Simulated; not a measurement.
# What r²SCAN and PBE0 cost for Si4H10O2

Si4H10O2 (SMILES [SiH3]O[SiH2]O[SiH2][SiH3]) has 16 atoms, and is taken here as neutral and with spin multiplicity 3, which need not be its ground state. A run at the PBE0/def2-SVPD level (222 basis functions) finished in 12 s, on 4 threads of an Intel Xeon Platinum 8488C (Sapphire Rapids).

Neighbour distances: Si–Si 2.35 Å, Si–O 1.65 to 1.67 Å, Si–H 1.49 to 1.50 Å. Single point, run with an electronic-structure code. Settings: def2-SVPD (222 functions); unrestricted. PBE0 took 12 s on 4 threads of an Intel Xeon Platinum 8488C (Sapphire Rapids). Result: energy −1313.23967 hartree.

Another geometry was used too. Neighbour distances: Si–Si 2.30 Å, Si–O 1.61 to 1.63 Å, Si–H 1.45 to 1.47 Å. Single point, computed with an electronic-structure code. Settings: def2-SVP (150 functions); unrestricted; no search from other starts. r²SCAN-D4 took 3.3 s on 4 threads of an Intel Xeon Platinum 8488C (Sapphire Rapids). Result: energy −1313.69562 hartree.

The PBE0/def2-SVPD run was launched with `dft run input.yaml --threads 4 --pin off --max-ram 7830MiB --events-out events.jsonl --progress --plain --runs-dir runs`.

Each time is the wall time of a single run on a shared host, where other jobs can slow it. The program was a development build of December 2026, and later builds may differ in speed. Unless noted, its times include a search for a lower state from other starts. The results hold for the settings shown, and need not be converged.
